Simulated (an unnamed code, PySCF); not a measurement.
# How long does CCSD(T) take for C7H5P?

C7H5P (SMILES C#Cc1ccpcc1) has 13 atoms, and is taken here as neutral and with spin multiplicity 1. A run at the CCSD(T)/def2-SVP level (141 basis functions) took 23 s in the unnamed code, on 4 threads of an Arm Neoverse V1.

Neighbour distances: C–P 1.74 Å, C–C 1.20 to 1.41 Å, C–H 1.05 to 1.08 Å. NMR calculations, run with PySCF 2.14.0 (with in-house routines). Settings: density fitting.

| Method | Basis | Mean C shielding (ppm) | Mean H shielding (ppm) | HOMO–LUMO gap (eV) | Hardware | Notes |
| --- | --- | --- | --- | --- | --- | --- |
| revPBE | STO-3G (49 functions) | 129.3 | 25.78 | 3.92 | 1 thread, Arm Neoverse N1 |  |
| PBE0 | pcSseg-1 (168 functions) | 54.8 | 24.04 | 4.89 | 1 thread, Arm Neoverse V1 | also field gradients, a triplet excitation and fields on a grid |

Another geometry was used too. Neighbour distances: C–P 1.74 Å, C–C 1.21 to 1.43 Å, C–H 1.07 to 1.10 Å. Single points, run with the unnamed code. Each one ran with 4 threads of an Arm Neoverse V1.

| Method | Basis | Energy (hartree) | Correlation energy (hartree) | Wall time | Notes |
| --- | --- | --- | --- | --- | --- |
| MP2 | def2-TZVPP (329 functions) | −609.97755 | −1.22769 | 9.3 s | 12 frozen orbitals |
| CCSD(T) | def2-SVP (141 functions) | −609.44194 | −1.10444 | 23 s | 12 frozen orbitals |

No ratio is drawn from the two times, since the runs differ in settings.

Neighbour distances: C–P 1.74 Å, C–C 1.20 to 1.41 Å, C–H 1.05 to 1.08 Å. Single point, run with the unnamed code. Settings: def2-SVP (141 functions); no search from other starts. r²SCAN-D4 took 1.9 s on 4 threads of an Arm Neoverse V1. Result: energy −610.53533 hartree.

The CCSD(T)/def2-SVP run was launched with `dft run input.yaml --threads 4 --pin off --max-ram 7830MiB --events-out events.jsonl --progress --plain --runs-dir runs`.

Each time is the wall time of a single run on a shared host, where other jobs can slow it. The unnamed code was a development build of December 2026, and later builds may differ in speed. Unless noted, its times include a search for a lower state from other starts. The results hold for the settings shown, and need not be converged.
